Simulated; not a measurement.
# Timings for CH2Ga: PBE, CCSDTQ and more

CH2Ga has 4 atoms, and is taken here with a charge of +1 and with spin multiplicity 5, which need not be its ground state. A run at the CCSDTQ/cc-pVDZ level (51 basis functions) finished in 17 s, on one NVIDIA H100 GPU and 2 threads of an AMD EPYC 7R13 (Zen 3).

Neighbour distances: Ga–C 1.95 Å, Ga–H 1.56 Å. Single points, computed with an electronic-structure code. Settings: unrestricted.

| Method | Basis | Energy (hartree) | Correlation energy (hartree) | Wall time | Hardware | Notes |
| --- | --- | --- | --- | --- | --- | --- |
| PBE | cc-pVDZ (51 functions) | −1963.13447 | – | 1.8 s | 1 thread, AMD EPYC 7R13 (Zen 3) |  |
| B97M-V | cc-pVDZ (51 functions) | −1963.11022 | – | 9.0 s | 1 thread, AMD EPYC 7R13 (Zen 3) |  |
| r²SCAN | cc-pVDZ (51 functions) | −1963.45525 | – | 2.5 s | 1 thread, AMD EPYC 7R13 (Zen 3) |  |
| HF | cc-pVDZ (51 functions) | −1961.69598 | – | 0.76 s | 1 thread, AMD EPYC 7R13 (Zen 3) |  |
| B3LYP | cc-pVDZ (51 functions) | −1963.53089 | – | 1.4 s | 1 thread, AMD EPYC 7R13 (Zen 3) |  |
| PBE0 | cc-pVDZ (51 functions) | −1963.18015 | – | 1.4 s | 1 thread, AMD EPYC 7R13 (Zen 3) |  |
| ωB97M-V | cc-pVDZ (51 functions) | −1963.34735 | – | 5.5 s | 1 thread, AMD EPYC 7R13 (Zen 3) |  |
| B2PLYP | cc-pVDZ (51 functions) | −1963.01887 | – | 1.8 s | 1 thread, AMD EPYC 7R13 (Zen 3) | 15 frozen orbitals |
| RPA@PBE | cc-pVDZ (51 functions) | −1961.91685 | −0.25712 | 2.7 s | 1 thread, AMD EPYC 7R13 (Zen 3) | 15 frozen orbitals |
| CCSD(T) | cc-pVDZ (51 functions) | −1961.83227 | −0.13629 | 2.0 s | 1 thread, AMD EPYC 7R13 (Zen 3) | 15 frozen orbitals |
| CCSD(T) | cc-pVTZ (101 functions) | −1961.93695 | −0.16104 | 3.5 s | 1 × NVIDIA H100 + 2 threads, AMD EPYC 7R13 (Zen 3) | 15 frozen orbitals; also forces |
| CCSDT(Q) | cc-pVDZ (51 functions) | −1961.83366 | −0.13768 | 9.5 s | 1 thread, AMD EPYC 7R13 (Zen 3) | 15 frozen orbitals |
| CCSDTQ | cc-pVDZ (51 functions) | −1961.83369 | −0.13770 | 17 s | 1 × NVIDIA H100 + 2 threads, AMD EPYC 7R13 (Zen 3) | 15 frozen orbitals |

No ratio to PBE/cc-pVDZ is drawn for the higher levels, because of different hardware or settings or searches for a lower state. CCSDTQ/cc-pVDZ lies 1.42 millihartree below CCSD(T)/cc-pVDZ.

The CCSDTQ/cc-pVDZ run was launched with `dft run in.yaml --threads 2 --pin off --events-out ev --progress --plain --max-ram 24576MiB --backend cuda --devices 0, --max-vram 18GiB`.

Each time is the wall time of a single run on a host shared with other jobs, which makes it rough. Other jobs may have used the GPU too. The program was a development build of December 2026, and later builds may differ in speed. Unless noted, its times include a search for a lower state from other starts. Results belong to these settings; their convergence is not shown here.
